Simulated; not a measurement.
# CH6AlBOS: results and run times by method

CH6AlBOS (SMILES C[O][AlH][BH]S) has 11 atoms, and is taken here as neutral and with spin multiplicity 1. A run at the CCSD(T)/def2-TZVPP level (261 basis functions) needed 2.0 min, on 4 threads of an Arm Neoverse V1.

Neighbour distances include: Al–O 1.69 Å, B–S 1.77 Å, Al–B 2.12 Å, C–O 1.39 Å. Single points, run with an electronic-structure code. Each one ran with 4 threads of an Arm Neoverse V1.

| Method | Basis | Energy (hartree) | Correlation energy (hartree) | HOMO–LUMO gap (eV) | Dipole (D) | Wall time | Notes |
| --- | --- | --- | --- | --- | --- | --- | --- |
| PBE-D4 | def2-TZVPP (261 functions) | −782.04247 | – | 3.05 | 1.31 | 2.7 s | also forces |
| r²SCAN-D4 | def2-TZVPP (261 functions) | −782.39367 | – | 3.51 | 1.23 | 5.0 s | also forces |
| B3LYP-D4 | def2-TZVPP (261 functions) | −782.59364 | – | 4.79 | 1.19 | 6.5 s | also forces |
| PBE0-D4 | def2-TZVPP (261 functions) | −782.11124 | – | 5.12 | – | 3.2 s |  |
| ωB97X-V | def2-TZVPP (261 functions) | −782.38485 | – | 9.51 | – | 8.5 s |  |
| B2PLYP | def2-TZVPP (261 functions) | −782.16985 | – | – | – | 6.0 s | 13 frozen orbitals |
| MP2 | def2-QZVPP (491 functions) | −781.32733 | −0.82251 | – | – | 22 s | 13 frozen orbitals |
| CCSD(T) | def2-TZVPP (261 functions) | −781.33128 | −0.85158 | – | – | 2.0 min | 13 frozen orbitals |

At the same numerical settings on the same kind of machine, r²SCAN-D4/def2-TZVPP took about 1.8 times as long as PBE-D4/def2-TZVPP, and B3LYP-D4/def2-TZVPP about 2.4 times. No ratio to PBE-D4/def2-TZVPP is drawn for the other higher levels, since the runs differ in settings.

The CCSD(T)/def2-TZVPP run was launched with `dft run in.yaml --threads 4 --pin off --events-out ev --progress --plain --max-ram 10444MiB`.

Times are wall-clock times, each measured once on a host shared with other jobs, which makes it rough. The times of the program are those of a development build of December 2026. Unless noted, its times include a search for a lower state from other starts. Results belong to these settings; their convergence is not shown here.
